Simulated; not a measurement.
# C4H8Be: results and run times by method

C4H8Be (SMILES [BeH][CH]=C(C)C) has 13 atoms, and is taken here as neutral and with spin multiplicity 1. A run at the CCSD(T)/def2-SVP level (105 basis functions) finished in 9.6 s, on 2 threads of an Arm Neoverse V2. Every run below took under ten seconds.

Neighbour distances: C–C 1.35 to 1.51 Å, Be–C 1.66 Å, C–H 1.09 to 1.10 Å, Be–H 1.33 Å. Single points, computed with an electronic-structure code. Hardware for each run: 2 threads of an Arm Neoverse V2.

| Method | Basis | Energy (hartree) | Correlation energy (hartree) | HOMO–LUMO gap (eV) | Dipole (D) | Wall time | Notes |
| --- | --- | --- | --- | --- | --- | --- | --- |
| PBE0 | def2-TZVPD (242 functions) | −171.78357 | – | 6.23 | 1.56 | 7.5 s | also forces |
| MP2 | def2-TZVPP (255 functions) | −171.54819 | −0.74913 | – | – | 5.4 s | 4 frozen orbitals |
| CCSD(T) | def2-SVP (105 functions) | −171.27908 | −0.66672 | – | – | 9.6 s | 4 frozen orbitals |

No ratio to PBE0/def2-TZVPD is drawn for MP2/def2-TZVPP or CCSD(T)/def2-SVP, since the runs differ in settings.

Another geometry was used too. Neighbour distances: C–C 1.34 to 1.50 Å, Be–C 1.69 Å, C–H 1.09 Å, Be–H 1.28 Å. Single point, computed with an electronic-structure code. Settings: def2-SVP (105 functions); no search from other starts. r²SCAN-D4 took 1.4 s on 2 threads of an Arm Neoverse V2. Result: energy −171.70652 hartree.

The CCSD(T)/def2-SVP run was launched with `dft run input.yaml --threads 2 --pin off --max-ram 4350MiB --events-out events.jsonl --progress --plain --runs-dir runs`.

Each time is the wall time of a single run on a shared host, where other jobs can slow it. The times of the program are those of a development build of December 2026. Unless noted, its times include a search for a lower state from other starts. Results belong to these settings; their convergence is not shown here.
